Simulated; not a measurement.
# The cost of calculations on C10H15B

C10H15B has 26 atoms, and is taken here as neutral and with spin multiplicity 1. A run at the RPA@HF/cc-pVDZ level (229 basis functions) needed 7.5 s, on 4 threads of an Arm Neoverse V1. Every run below took under a minute.

Neighbour distances: C–C 1.40 to 1.53 Å, B–C 1.57 to 1.58 Å, C–H 1.10 to 1.12 Å. Single points, computed with an electronic-structure code. Settings: no search from other starts. Each one ran with 4 threads of an Arm Neoverse V1.

| Method | Basis | Energy (hartree) | Correlation energy (hartree) | HOMO–LUMO gap (eV) | Dipole (D) | Wall time | Notes |
| --- | --- | --- | --- | --- | --- | --- | --- |
| PBE-D4 | def2-TZVP (431 functions) | −414.54440 | – | 4.02 | – | 8.0 s | started from an earlier run |
| r²SCAN-D4 | def2-TZVP (431 functions) | −414.84880 | – | 4.42 | – | 14 s | started from an earlier run |
| HF | 6-31G (129 functions) | −411.95812 | – | 11.64 | – | 1.5 s |  |
| B3LYP-D4 | def2-TZVP (431 functions) | −415.15731 | – | 5.51 | – | 15 s | started from an earlier run |
| PBE0-D4 | def2-TZVP (431 functions) | −414.60343 | – | 5.90 | 0.10 | 25 s | started from an earlier run; also forces |
| B2PLYP | def2-TZVP (431 functions) | −414.69474 | – | – | – | 29 s | 11 frozen orbitals; started from an earlier run |
| MP2 | def2-SVP (229 functions) | −413.25463 | −1.44166 | – | – | 6.0 s | 11 frozen orbitals; started from an earlier run |
| RPA@HF | cc-pVDZ (229 functions) | −413.79626 | −1.65600 | – | – | 7.5 s | 11 frozen orbitals |

No ratio to PBE-D4/def2-TZVP is drawn for the higher levels, because of different settings or a start from an earlier run.

The RPA@HF/cc-pVDZ run was launched with `dft run in.yaml --threads 4 --pin off --events-out ev --progress --plain --max-ram 6963MiB`.

Each time is the wall time of a single run on a shared host, where other jobs can slow it. The program was a development build of December 2026, and later builds may differ in speed. Results belong to these settings; their convergence is not shown here.
